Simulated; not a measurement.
# C3H10Si2 at 3 levels of theory: results, times and hardware

C3H10Si2 (SMILES [SiH3]C1([SiH3])CC1) has 15 atoms, and is taken here as neutral and with spin multiplicity 1. A run at the CCSD(T)/def2-SVP level (128 basis functions) finished in 6.3 s, on 2 threads of an Intel Xeon 6975P-C (Granite Rapids).

Neighbour distances: Si–C 1.87 Å, C–C 1.49 to 1.52 Å, Si–H 1.50 Å, C–H 1.10 Å. Single points, computed with an electronic-structure code. Hardware for each run: 2 threads of an Intel Xeon 6975P-C (Granite Rapids).
- MP2 (def2-TZVPP, 317 functions; 13 frozen orbitals): 7.2 s; energy −698.08594 hartree, correlation energy −0.76774 hartree
- CCSD(T) (def2-SVP, 128 functions; 13 frozen orbitals): 6.3 s; energy −697.70805 hartree, correlation energy −0.72028 hartree

No cost ratio is given, since the runs differ in settings.

Another geometry was used too. Neighbour distances: Si–C 1.89 Å, C–C 1.49 to 1.51 Å, Si–H 1.46 to 1.47 Å, C–H 1.08 Å. Single point, run with an electronic-structure code. Settings: def2-SVP (128 functions); no search from other starts. r²SCAN-D4 took 1.5 s on 2 threads of an Intel Xeon 6975P-C (Granite Rapids). Result: energy −698.88148 hartree, HOMO–LUMO gap 7.64 eV.

The CCSD(T)/def2-SVP run was launched with `dft run input.yaml --threads 2 --pin off --max-ram 5220MiB --events-out events.jsonl --progress --plain --runs-dir runs`.

Times are wall-clock times, each measured once on a shared host, where other jobs can slow it. The program was a development build of December 2026, and later builds may differ in speed. Unless noted, its times include a search for a lower state from other starts. The results hold for the settings shown, and need not be converged.
